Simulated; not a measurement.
# What PBE and r²SCAN cost for GeH4

The system is a crystal of composition GeH4. A relaxation of cell and atoms at the r²SCAN level (20 atoms, 4×4×4 k mesh) needed 2.6 min, on 4 threads of an Intel Xeon at 2.5 GHz (Skylake/Cascade Lake).

Starting cell: 20 atoms, space group P2_12_12_1, edges of 4.844, 7.909 and 8.733 Å, angles of 90°, 16.73 Å³ per atom. Relaxations of cell and atoms, computed with an electronic-structure code. Settings: no spin polarisation.

| Method | Basis | k mesh | Relaxed volume (Å³/atom) | Gap (eV) | Wall time | Hardware | Notes |
| --- | --- | --- | --- | --- | --- | --- | --- |
| PBE | PAW, 420 eV | 6×4×4 | 18.33 | 5.92 | 7.6 min | 1 thread, Arm Neoverse V2 | also fields on a grid |
| r²SCAN | PAW, 500 eV | 4×4×4 | 14.65 | 6.48 | 2.6 min | 4 threads, Intel Xeon at 2.5 GHz (Skylake/Cascade Lake) |  |

No cost ratio is given, since the runs differ in hardware and settings.

The r²SCAN run was launched with `dft run input.yaml --threads 4 --pin off --max-ram 8192MiB --backend cpu --events-out ev --progress --plain --runs-dir out`.

Times are wall-clock times, each measured once on a host shared with other jobs, which makes it rough. The program was a development build of December 2026, and later builds may differ in speed. Gaps are read on the k mesh, which can miss the band edges. Results belong to these settings; their convergence is not shown here.
